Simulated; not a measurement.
# Timings for Si9H14O2: PBE, CCSD(T) and more

Si9H14O2 has 25 atoms, and is taken here as neutral and with spin multiplicity 1. A run at the CCSD(T)/def2-TZVP level (432 basis functions) took 24 s, on one NVIDIA H100 GPU and 4 threads of an AMD EPYC 7R13 (Zen 3). Every run below took under a minute.

Neighbour distances: Si–Si 2.35 to 2.37 Å, Si–O 1.68 to 1.69 Å, Si–H 1.50 Å, O–H 0.96 to 0.97 Å. Single points, computed with an electronic-structure code. Each one ran with one NVIDIA H100 GPU and 4 threads of an AMD EPYC 7R13 (Zen 3).

| Method | Basis | Energy (hartree) | Dipole (D) | Wall time | Notes |
| --- | --- | --- | --- | --- | --- |
| LDA | def2-TZVPP | −2753.06798 | 2.21 | 2.8 s | also forces |
| PBE-D4 | def2-TZVPP | −2763.15145 | 2.16 | 2.8 s | also forces |
| B97M-V | def2-TZVPP | −2763.91850 | 2.24 | 4.5 s | also forces |
| r²SCAN-D4 | def2-TZVPP | −2764.32158 | 2.22 | 3.4 s | also forces |
| B3LYP-D4 | def2-TZVPP | −2764.85095 | 2.24 | 3.2 s | also forces |
| PBE0-D4 | def2-TZVPP | −2763.40580 | 2.23 | 3.3 s | also forces |
| ωB97M-V | def2-TZVPP | −2764.34983 | 2.26 | 5.3 s | also forces |
| B2PLYP | def2-TZVPP | −2763.40048 | – | 4.1 s |  |
| MP2 | def2-TZVPP | −2760.11201 | – | 3.0 s |  |
| CCSD(T) | def2-TZVP (432 functions) | −2760.26863 | – | 24 s |  |

No ratio to PBE-D4/def2-TZVPP is drawn for the higher levels, because of different settings or a GPU on a shared host.

Each time is the wall time of a single run on a shared host, where other jobs can slow it. Other jobs may have used the GPU too. The program was a development build of December 2026, and later builds may differ in speed. Unless noted, its times include a search for a lower state from other starts. Results belong to these settings; their convergence is not shown here.
